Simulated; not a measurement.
What MP2 and CCSD(T) cost for C3H5BF3N

C3H5BF3N (SMILES N=C(CF)CB(F)F) has 13 atoms, and is taken here as neutral and with spin multiplicity 3, which need not be its ground state. A run at the CCSD(T)/def2-SVP level (137 basis functions) needed 2.0 min, on 4 threads of an Arm Neoverse V2.

Neighbour distances include: C–F 1.38 Å, B–F 1.32 to 1.33 Å, C–N 1.39 Å, C–C 1.51 to 1.52 Å. Single points, run with an electronic-structure code. Settings: unrestricted. Hardware for each run: 4 threads of an Arm Neoverse V2.

Method   Basis                       Energy (hartree)  Correlation energy (hartree)  Wall time  Notes
MP2      def2-TZVPP (318 functions)  −495.69693        −1.47614                      11 s       8 frozen orbitals
CCSD(T)  def2-SVP (137 functions)    −494.85824        −1.23359                      2.0 min    8 frozen orbitals

No cost ratio is given, since the runs differ in settings.

The CCSD(T)/def2-SVP run was launched with:
    dft run input.yaml --threads 4 --pin off --max-ram 7830MiB --events-out events.jsonl --progress --plain --runs-dir runs

Times are wall-clock times, each measured once on a host shared with other jobs, which makes it rough. The program was a development build of December 2026, and later builds may differ in speed. Unless noted, its times include a search for a lower state from other starts. Results belong to these settings; their convergence is not shown here.
